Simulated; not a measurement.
# How long does HSE06 take for TaZn31S32?

The system is a supercell of composition TaZn31S32 with a charge of −1 per cell. A run at the HSE06 level (64 atoms, 1×1×1 shifted k mesh) needed 38 s, on one NVIDIA GB300 GPU and 8 threads of an Arm Neoverse V2. Every run below took under a minute.

Cell: 64 atoms, edges of 10.713 Å, angles of 90°, 19.21 Å³ per atom. Single point with forces, populations and analysis of states, run with an electronic-structure code. Settings: plane waves to 420 eV with PAW; a 1×1×1 shifted k mesh; no spin polarisation; symmetry off. HSE06 took 38 s on one NVIDIA GB300 GPU and 8 threads of an Arm Neoverse V2. Result: gap 0.76 eV, largest force 0.371 eV/Å.

Starting cell: 64 atoms, edges of 10.713 Å, angles of 90°, 19.21 Å³ per atom. Its atoms' positions may differ from those above. Relaxation of the atoms, computed with an electronic-structure code. Further output: populations. Settings: plane waves to 420 eV with PAW; a 1×1×1 shifted k mesh; no spin polarisation; symmetry off. PBEsol took 6.8 s on one NVIDIA GB300 GPU and 8 threads of an Arm Neoverse V2. Result: gap 0.11 eV.

The HSE06 run was launched with `dft run in.yaml --threads 8 --pin off --max-ram 118750MiB --runs-dir r --events-out ev --progress --plain --backend cuda --devices 0,`.

Each time is the wall time of a single run on a host shared with other jobs, which makes it rough. Other jobs may have used the GPU too. The times of the program are those of a development build of December 2026. Gaps lie between the cell's highest filled and lowest empty level on the k mesh. Results belong to these settings; their convergence is not shown here.
